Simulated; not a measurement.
# C2H5InO at 11 levels of theory: results, times and hardware

C2H5InO has 9 atoms, and is taken here as neutral and with spin multiplicity 1. A run at the CCSD(T)/def2-TZVPP level (213 basis functions) finished in 3.0 min, on 2 threads of an Arm Neoverse V1. Every run below took under five minutes.

Neighbour distances: In–C 2.29 Å, C–C 1.34 Å, O–H 0.96 to 0.97 Å, C–H 1.09 Å. No bond of normal length joins C2H3In and H2O, which come within 2.34 Å. Single points, run with an electronic-structure code. Settings: core potential. Each run used 2 threads of an Arm Neoverse V1.

| Method | Basis | Energy (hartree) | Correlation energy (hartree) | HOMO–LUMO gap (eV) | Dipole (D) | Wall time | Notes |
| --- | --- | --- | --- | --- | --- | --- | --- |
| BLYP-D4 | def2-TZVPP (213 functions) | −344.54835 | – | 2.47 | – | 3.1 s |  |
| revPBE-D4 | def2-TZVPP (213 functions) | −344.64681 | – | 2.57 | – | 2.9 s |  |
| B97M-V | def2-TZVPP (213 functions) | −344.59786 | – | 2.63 | – | 14 s |  |
| r²SCAN-D4 | def2-TZVPP (213 functions) | −344.60195 | – | 2.90 | 1.97 | 7.0 s | also forces |
| HSE06-D4 | def2-TZVPP (213 functions) | −344.43360 | – | 3.40 | – | 4.3 s |  |
| PBE0-D4 | def2-TZVPP (213 functions) | −344.44343 | – | 4.14 | – | 3.8 s |  |
| ωB97X-V | def2-TZVPP (213 functions) | −344.54208 | – | 7.89 | – | 12 s |  |
| PBE-QIDH | def2-TZVPP (213 functions) | −344.20730 | – | – | – | 8.5 s | 7 frozen orbitals |
| MP2 | def2-QZVPP (403 functions) | −343.85844 | −1.09355 | – | – | 29 s | 7 frozen orbitals |
| RPA@PBE | def2-TZVPP (213 functions) | −344.03598 | −1.32679 | – | – | 9.0 s | 7 frozen orbitals |
| CCSD(T) | def2-TZVPP (213 functions) | −343.67054 | −0.91374 | – | – | 3.0 min | 7 frozen orbitals |

On like hardware and at like settings, PBE-QIDH/def2-TZVPP took about 2.7 times as long as BLYP-D4/def2-TZVPP, RPA@PBE/def2-TZVPP about 2.9 times and CCSD(T)/def2-TZVPP about 58 times. No ratio to BLYP-D4/def2-TZVPP is drawn for r²SCAN-D4/def2-TZVPP or MP2/def2-QZVPP, since the runs differ in settings.

The CCSD(T)/def2-TZVPP run was launched with `dft run in.yaml --threads 2 --pin off --events-out ev --progress --plain --max-ram 4352MiB`.

Each time is the wall time of a single run on a shared host, where other jobs can slow it. The program was a development build of December 2026, and later builds may differ in speed. Unless noted, its times include a search for a lower state from other starts. The results hold for the settings shown, and need not be converged.
